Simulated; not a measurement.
# The cost of calculations on MoOBr4

MoOBr4 has 6 atoms, and is taken here with a charge of −1 and with spin multiplicity 2. A run at the PBE-QIDH/def2-SVP level (173 basis functions) took 20 s, on 4 threads of an Arm Neoverse V2, building on an earlier run. Every run below took under a minute.

Neighbour distances: Mo–Br 2.47 Å, Mo–O 1.66 Å. Single points, computed with an electronic-structure code. Settings: def2-SVP (173 functions); unrestricted; no search from other starts; core potential. Hardware for each run: 4 threads of an Arm Neoverse V2.

| Method | Energy (hartree) | Wall time | Notes |
| --- | --- | --- | --- |
| PBE-D4 | −10437.52753 | 5.5 s | started from an earlier run |
| PBE0-D4 | −10437.82082 | 12 s |  |
| PBE-QIDH | −10436.35813 | 20 s | 37 frozen orbitals; started from an earlier run |

No ratio to PBE-D4 is drawn for PBE0-D4 or PBE-QIDH, because of different settings or a start from an earlier run.

The PBE-QIDH run was launched with `dft run in.yaml --threads 4 --pin off --events-out ev --progress --plain --max-ram 4787MiB`.

Times are wall-clock times, each measured once on a host shared with other jobs, which makes it rough. The times of the program are those of a development build of December 2026. Results belong to these settings; their convergence is not shown here.
